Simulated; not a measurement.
# C2H4Ga2 at 3 levels of theory: results, times and hardware

C2H4Ga2 (SMILES [CH2]1[Ga]2[CH2][Ga]12) has 8 atoms, and is taken here as neutral and with spin multiplicity 1. A run at the CCSD(T)/def2-SVP level (112 basis functions) took 8.7 s, on 2 threads of an Intel Xeon 6975P-C (Granite Rapids). Every run below took under ten seconds.

Neighbour distances: Ga–Ga 2.78 Å, Ga–C 2.05 Å, C–H 1.11 Å. Single points, computed with an electronic-structure code. Each one ran with 2 threads of an Intel Xeon 6975P-C (Granite Rapids).

| Method | Basis | Energy (hartree) | Correlation energy (hartree) | HOMO–LUMO gap (eV) | Wall time | Notes |
| --- | --- | --- | --- | --- | --- | --- |
| PBE0 | def2-TZVPD (218 functions) | −3927.69781 | – | 3.26 | 5.4 s | also forces |
| MP2 | def2-TZVPP (214 functions) | −3925.30581 | −0.80168 | – | 5.7 s | 20 frozen orbitals |
| CCSD(T) | def2-SVP (112 functions) | −3924.66728 | −0.74745 | – | 8.7 s | 20 frozen orbitals |

No ratio to PBE0/def2-TZVPD is drawn for MP2/def2-TZVPP or CCSD(T)/def2-SVP, since the runs differ in settings.

The CCSD(T)/def2-SVP run was launched with `dft run input.yaml --threads 2 --pin off --max-ram 4350MiB --events-out events.jsonl --progress --plain --runs-dir runs`.

Each time is the wall time of a single run on a host shared with other jobs, which makes it rough. The program was a development build of December 2026, and later builds may differ in speed. Unless noted, its times include a search for a lower state from other starts. Results belong to these settings; their convergence is not shown here.
